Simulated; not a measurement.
# The cost of calculations on C2H5GeN

C2H5GeN has 9 atoms, and is taken here with a charge of +1 and with spin multiplicity 2. A run at the MP2/def2-SVP level (99 basis functions) finished in 3.6 s, on 1 thread of an Arm Neoverse V1. Every run below took under ten seconds.

Neighbour distances include: Ge–N 2.02 Å, Ge–C 2.03 Å, C–N 1.26 Å, C–C 1.52 Å. Single points, run with an electronic-structure code. Settings: def2-SVP (99 functions); unrestricted. Each run used 1 thread of an Arm Neoverse V1.

| Method | Energy (hartree) | Correlation energy (hartree) | Wall time | Notes |
| --- | --- | --- | --- | --- |
| PBE | −2209.77008 | – | 4.5 s |  |
| HF | −2207.78108 | – | 2.9 s |  |
| B3LYP | −2210.29912 | – | 6.6 s |  |
| MP2 | −2208.38731 | −0.60623 | 3.6 s | 12 frozen orbitals |

No ratio to PBE is drawn for B3LYP or MP2, because of searches for a lower state.

The MP2 run was launched with `dft run input.yaml --threads 1 --pin off --max-ram 3480MiB --events-out events.jsonl --progress --plain --runs-dir runs`.

Times are wall-clock times, each measured once on a shared host, where other jobs can slow it. The times of the program are those of a development build of December 2026. Unless noted, its times include a search for a lower state from other starts. Results belong to these settings; their convergence is not shown here.
